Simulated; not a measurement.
C4H2CoO4P: results and run times by method

C4H2CoO4P has 12 atoms, and is taken here with a charge of +1 and with spin multiplicity 2. A run at the PBE0-D4/def2-TZVP level (342 basis functions) finished in 24 s, on one NVIDIA H100 GPU and 2 threads of an AMD EPYC 7R13 (Zen 3). Every run below took under a minute.

Neighbour distances: Co–P 2.39 Å, Co–C 1.77 to 1.79 Å, C–O 1.15 Å, P–H 1.43 Å. Single points, computed with an electronic-structure code. Settings: def2-TZVP (342 functions); unrestricted; no search from other starts. Each one ran with one NVIDIA H100 GPU and 2 threads of an AMD EPYC 7R13 (Zen 3).

Method     Energy (hartree)  Wall time  Notes
PBE-D4     −2177.81293       8.5 s      started from an earlier run
r²SCAN-D4  −2178.39014       9.5 s      started from an earlier run
PBE0-D4    −2177.74520       24 s

No ratio to PBE-D4 is drawn for r²SCAN-D4 or PBE0-D4, because of different settings or a start from an earlier run.

The PBE0-D4 run was launched with:
    dft run in.yaml --threads 2 --pin off --events-out ev --progress --plain --max-ram 32768MiB --backend cuda --devices 0, --max-vram 18GiB

Times are wall-clock times, each measured once on a host shared with other jobs, which makes it rough. Other jobs may have used the GPU too. The times of the program are those of a development build of December 2026. The results hold for the settings shown, and need not be converged.
